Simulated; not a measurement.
# The cost of calculations on CHClFLi

CHClFLi has 5 atoms, and is taken here as neutral and with spin multiplicity 1. A run at the r²SCAN-D4/def2-SVP level (60 basis functions) took 2.8 s, on 1 thread of an Intel Xeon at 2.5 GHz (Skylake/Cascade Lake). Every run below took under ten seconds.

Neighbour distances include: C–Cl 1.62 Å, Li–Cl 2.41 Å, Li–F 1.54 Å, Li–C 2.13 Å. Single points, run with an electronic-structure code. Each one ran with 1 thread of an Intel Xeon at 2.5 GHz (Skylake/Cascade Lake).

| Method | Basis | Energy (hartree) | Wall time | Notes |
| --- | --- | --- | --- | --- |
| r²SCAN-D4 | def2-SVP (60 functions) | −605.83027 | 2.8 s | no search from other starts |
| HF | STO-3G (25 functions) | −597.80254 | 0.68 s |  |

No ratio is drawn from the two times, since the runs differ in settings.

The r²SCAN-D4/def2-SVP run was launched with `dft run input.yaml --threads 1 --pin off --max-ram 2610MiB --events-out events.jsonl --progress --plain --runs-dir runs`.

Times are wall-clock times, each measured once on a shared host, where other jobs can slow it. The program was a development build of December 2026, and later builds may differ in speed. Unless noted, its times include a search for a lower state from other starts. Results belong to these settings; their convergence is not shown here.
